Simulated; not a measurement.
How long does CCSD(T) take for NaH2?

NaH2 has 3 atoms, and is taken here as neutral and with spin multiplicity 2. A run at the CCSD(T)/def2-TZVPD level (53 basis functions) took 0.50 s, on 4 threads of an Arm Neoverse V1, building on an earlier run.

Neighbour distances: H–H 0.75 Å. No bond of normal length joins Na and H2, which come within 3.95 Å. Single points, computed with an electronic-structure code. Settings: unrestricted; no search from other starts; started from an earlier run. Each one ran with 4 threads of an Arm Neoverse V1.

Method      Basis                      Energy (hartree)  Correlation energy (hartree)  Dipole (D)  Wall time  Notes
PBE-D4      def2-TZVP (44 functions)   −163.32750        –                             –           0.35 s
revPBE-D4   def2-TZVP (44 functions)   −163.41566        –                             –           0.35 s
r²SCAN-D4   def2-TZVP (44 functions)   −163.41578        –                             0.03        0.85 s     also forces
HSE06-D4    def2-TZVP (44 functions)   −163.33894        –                             –           0.40 s
r²SCANh-D4  def2-TZVP (44 functions)   −163.41286        –                             –           0.80 s
ωB97M-V     def2-TZVP (44 functions)   −163.41740        –                             –           1.0 s
MP2         def2-TZVP (44 functions)   −163.17547        −0.19180                      –           0.15 s     1 frozen orbital
RPA@PBE     def2-TZVP (44 functions)   −163.30303        −0.32374                      –           0.35 s     1 frozen orbital
CCSD(T)     def2-TZVPD (53 functions)  −163.19223        −0.20843                      –           0.50 s     1 frozen orbital

No ratio to PBE-D4/def2-TZVP is drawn for the higher levels, because of different settings or a start from an earlier run.

The CCSD(T)/def2-TZVPD run was launched with:
    dft run in.yaml --threads 4 --pin off --events-out ev --progress --plain --max-ram 3916MiB

Times are wall-clock times, each measured once on a shared host, where other jobs can slow it. The program was a development build of December 2026, and later builds may differ in speed. Results belong to these settings; their convergence is not shown here.
